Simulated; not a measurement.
# C5H3FO2S at 3 levels of theory: results, times and hardware

C5H3FO2S (SMILES O=c1cc(F)occ1S) has 12 atoms, and is taken here as neutral and with spin multiplicity 1. A run at the CCSD(T)/def2-SVP level (145 basis functions) finished in 47 s, on 4 threads of an Arm Neoverse V1. Every run below took under a minute.

Neighbour distances include: C–S 1.74 Å, C–F 1.30 Å, C–O 1.22 to 1.36 Å, C–C 1.35 to 1.49 Å. Single points, computed with an electronic-structure code. Hardware for each run: 4 threads of an Arm Neoverse V1.
- MP2 (def2-TZVPP, 332 functions; 13 frozen orbitals): 13 s; energy −839.58023 hartree, correlation energy −1.64657 hartree
- CCSD(T) (def2-SVP, 145 functions; 13 frozen orbitals): 47 s; energy −838.66773 hartree, correlation energy −1.39497 hartree

No cost ratio is given, since the runs differ in settings.

Another geometry was used too. Neighbour distances include: C–S 1.74 Å, C–F 1.33 Å, C–O 1.22 to 1.35 Å, C–C 1.35 to 1.48 Å. Single point, run with an electronic-structure code. Settings: def2-SVP (145 functions); no search from other starts. r²SCAN-D4 took 2.2 s on 4 threads of an Arm Neoverse V1. Result: energy −840.09312 hartree.

The CCSD(T)/def2-SVP run was launched with `dft run input.yaml --threads 4 --pin off --max-ram 7830MiB --events-out events.jsonl --progress --plain --runs-dir runs`.

Each time is the wall time of a single run on a shared host, where other jobs can slow it. The program was a development build of December 2026, and later builds may differ in speed. Unless noted, its times include a search for a lower state from other starts. Results belong to these settings; their convergence is not shown here.
